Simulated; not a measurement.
What r²SCAN and PBE0 cost for C2H6Cl2Si

C2H6Cl2Si (SMILES C[Si](C)(Cl)Cl) has 11 atoms, and is taken here as neutral and with spin multiplicity 3, which need not be its ground state. A run at the PBE0/def2-SVPD level (166 basis functions) finished in 41 s, on 2 threads of an Arm Neoverse V2. Every run below took under a minute.

Neighbour distances: Si–Cl 2.09 Å, Si–C 1.87 Å, C–H 1.11 Å. Single point, run with an electronic-structure code. Settings: def2-SVPD (166 functions); unrestricted. PBE0 took 41 s on 2 threads of an Arm Neoverse V2. Result: energy −1288.64223 hartree.

Another geometry was used too. Neighbour distances: Si–Cl 2.03 Å, Si–C 1.90 Å, C–H 1.09 Å. Single point, computed with an electronic-structure code. Settings: def2-SVP (112 functions); unrestricted; no search from other starts. r²SCAN-D4 took 6.3 s on 2 threads of an Arm Neoverse V2. Result: energy −1288.98993 hartree.

The PBE0/def2-SVPD run was launched with:
    dft run input.yaml --threads 2 --pin off --max-ram 4350MiB --events-out events.jsonl --progress --plain --runs-dir runs

Each time is the wall time of a single run on a shared host, where other jobs can slow it. The times of the program are those of a development build of December 2026. Unless noted, its times include a search for a lower state from other starts. Results belong to these settings; their convergence is not shown here.
